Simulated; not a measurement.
The cost of calculations on C2H5BOSi

C2H5BOSi (SMILES BC=C1O[SiH2]1) has 10 atoms, and is taken here as neutral and with spin multiplicity 1. A run at the CCSD(T)/def2-TZVPP level (236 basis functions) took 7.2 min, on 2 threads of an Arm Neoverse V2. Every run below took under ten minutes.

Neighbour distances include: Si–O 1.70 Å, Si–C 1.79 Å, C–O 1.37 Å, C–C 1.34 Å. Single points, run with an electronic-structure code. Hardware for each run: 2 threads of an Arm Neoverse V2.

Method      Basis                       Energy (hartree)  Correlation energy (hartree)  HOMO–LUMO gap (eV)  Dipole (D)  Wall time  Notes
LDA         def2-TZVPP (236 functions)  −466.08421        –                             3.65                –           1.6 s
revPBE-D4   def2-TZVPP (236 functions)  −468.71446        –                             3.72                –           2.7 s
B97M-V      def2-TZVPP (236 functions)  −468.72197        –                             4.10                –           12 s
r²SCAN-D4   def2-TZVPP (236 functions)  −468.67670        –                             4.09                3.88        6.5 s      also forces
HF          def2-SVP (99 functions)     −467.45235        –                             –                   4.42        0.80 s     scalar-relativistic; also forces
HSE06-D4    def2-TZVPP (236 functions)  −468.45370        –                             4.88                –           3.7 s
PBE0-D4     def2-TZVPP (236 functions)  −468.47035        –                             5.66                –           3.4 s
r²SCAN0-D4  def2-TZVPP (236 functions)  −468.64767        –                             5.93                –           6.0 s
B2PLYP      def2-TZVPP (236 functions)  −468.53696        –                             –                   –           6.5 s      9 frozen orbitals
MP2         def2-QZVPP (448 functions)  −467.97923        −0.81800                      –                   –           30 s       9 frozen orbitals
RPA@PBE     def2-TZVPP (236 functions)  −468.35940        −1.27881                      –                   –           8.0 s      9 frozen orbitals
CCSD(T)     def2-TZVPP (236 functions)  −467.97996        −0.83614                      –                   –           7.2 min    9 frozen orbitals

With matching settings and hardware, B2PLYP/def2-TZVPP took about 3.9 times as long as LDA/def2-TZVPP, RPA@PBE/def2-TZVPP about 4.9 times and CCSD(T)/def2-TZVPP about 260 times. No ratio to LDA/def2-TZVPP is drawn for r²SCAN-D4/def2-TZVPP or MP2/def2-QZVPP, since the runs differ in settings.

The CCSD(T)/def2-TZVPP run was launched with:
    dft run in.yaml --threads 2 --pin off --events-out ev --progress --plain --max-ram 4352MiB

Each time is the wall time of a single run on a shared host, where other jobs can slow it. The program was a development build of December 2026, and later builds may differ in speed. Unless noted, its times include a search for a lower state from other starts. The results hold for the settings shown, and need not be converged.
